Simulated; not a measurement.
# GeSiH4OBrF: results and run times by method

GeSiH4OBrF (SMILES F[SiH2][O][GeH2][Br]) has 9 atoms, and is taken here as neutral and with spin multiplicity 1. A run at the CCSD(T)/def2-SVP level (130 basis functions) needed 19 s, on 2 threads of an Intel Xeon 6975P-C (Granite Rapids).

Neighbour distances include: Ge–Br 2.32 Å, Ge–O 1.80 Å, Si–F 1.63 Å, Si–O 1.65 Å. Single points, run with an electronic-structure code. Each run used 2 threads of an Intel Xeon 6975P-C (Granite Rapids).

| Method | Basis | Energy (hartree) | Correlation energy (hartree) | HOMO–LUMO gap (eV) | Dipole (D) | Wall time | Notes |
| --- | --- | --- | --- | --- | --- | --- | --- |
| PBE0 | def2-SVPD (181 functions) | −5116.64438 | – | 7.64 | 1.83 | 5.4 s | also forces |
| MP2 | def2-TZVPP (256 functions) | −5114.76549 | −1.13254 | – | – | 6.9 s | 25 frozen orbitals |
| CCSD(T) | def2-SVP (130 functions) | −5113.67708 | −0.96505 | – | – | 19 s | 25 frozen orbitals |

No ratio to PBE0/def2-SVPD is drawn for MP2/def2-TZVPP or CCSD(T)/def2-SVP, since the runs differ in settings.

Another geometry was used too. Neighbour distances include: Ge–Br 2.26 Å, Ge–O 1.73 Å, Si–F 1.60 Å, Si–O 1.62 Å. Single point, run with an electronic-structure code. Settings: def2-SVP (130 functions); no search from other starts. r²SCAN-D4 took 1.7 s on 2 threads of an Intel Xeon 6975P-C (Granite Rapids). Result: energy −5117.36131 hartree, HOMO–LUMO gap 6.79 eV.

The CCSD(T)/def2-SVP run was launched with `dft run input.yaml --threads 2 --pin off --max-ram 4350MiB --events-out events.jsonl --progress --plain --runs-dir runs`.

Each time is the wall time of a single run on a host shared with other jobs, which makes it rough. The program was a development build of December 2026, and later builds may differ in speed. Unless noted, its times include a search for a lower state from other starts. The results hold for the settings shown, and need not be converged.
